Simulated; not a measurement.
# MgP at 9 levels of theory: results, times and hardware

MgP has 2 atoms, and is taken here as neutral and with spin multiplicity 2. A run at the B2PLYP/def2-QZVPP level (133 basis functions) needed 42 s, on 1 thread of an Arm Neoverse V1. Every run below took under five minutes.

Neighbour distances: Mg–P 2.54 Å. Single points, computed with an electronic-structure code. Settings: def2-QZVPP (133 functions); unrestricted. Hardware for each run: 1 thread of an Arm Neoverse V1.

| Method | Energy (hartree) | Wall time | Notes |
| --- | --- | --- | --- |
| BLYP | −541.38829 | 38 s |  |
| PBE | −541.09450 | 36 s |  |
| B97M-V | −541.23485 | 2.2 min |  |
| r²SCAN | −541.32168 | 65 s |  |
| HF | −540.34035 | 17 s |  |
| B3LYP | −541.41408 | 26 s |  |
| PBE0 | −541.14068 | 20 s |  |
| ωB97M-V | −541.33364 | 79 s |  |
| B2PLYP | −541.13772 | 42 s | 10 frozen orbitals |

No ratio to PBE is drawn for the higher levels, because of searches for a lower state. ⟨S²⟩ of the unrestricted determinant reaches 1.78, against 0.75 for a pure spin state.

The B2PLYP run was launched with `dft run in.yaml --threads 1 --pin off --events-out ev --progress --plain --max-ram 2393MiB`.

Times are wall-clock times, each measured once on a host shared with other jobs, which makes it rough. The program was a development build of December 2026, and later builds may differ in speed. Unless noted, its times include a search for a lower state from other starts. The results hold for the settings shown, and need not be converged.
